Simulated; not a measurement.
# Timings for C3H10OSi: RPBE and r²SCANh

C3H10OSi has 15 atoms, and is taken here with a charge of +1 and with spin multiplicity 2. A run at the r²SCANh-D4/def2-mTZVP level (133 basis functions) needed 11 s, on 4 threads of an Arm Neoverse V2. Every run below took under a minute.

Neighbour distances include: Si–C 1.88 Å, C–O 1.42 Å, C–C 1.52 Å, Si–H 1.49 Å. Single points, run with an electronic-structure code. Settings: unrestricted. Each one ran with 4 threads of an Arm Neoverse V2.

| Method | Basis | Energy (hartree) | Wall time |
| --- | --- | --- | --- |
| RPBE-D4 | cc-pVTZ (294 functions) | −484.78540 | 37 s |
| r²SCANh-D4 | def2-mTZVP (133 functions) | −484.59097 | 11 s |

No cost ratio is given, since the runs differ in settings.

The r²SCANh-D4/def2-mTZVP run was launched with `dft run in.yaml --threads 4 --pin off --events-out ev --progress --plain --max-ram 10444MiB`.

Each time is the wall time of a single run on a shared host, where other jobs can slow it. The times of the program are those of a development build of December 2026. Unless noted, its times include a search for a lower state from other starts. Results belong to these settings; their convergence is not shown here.
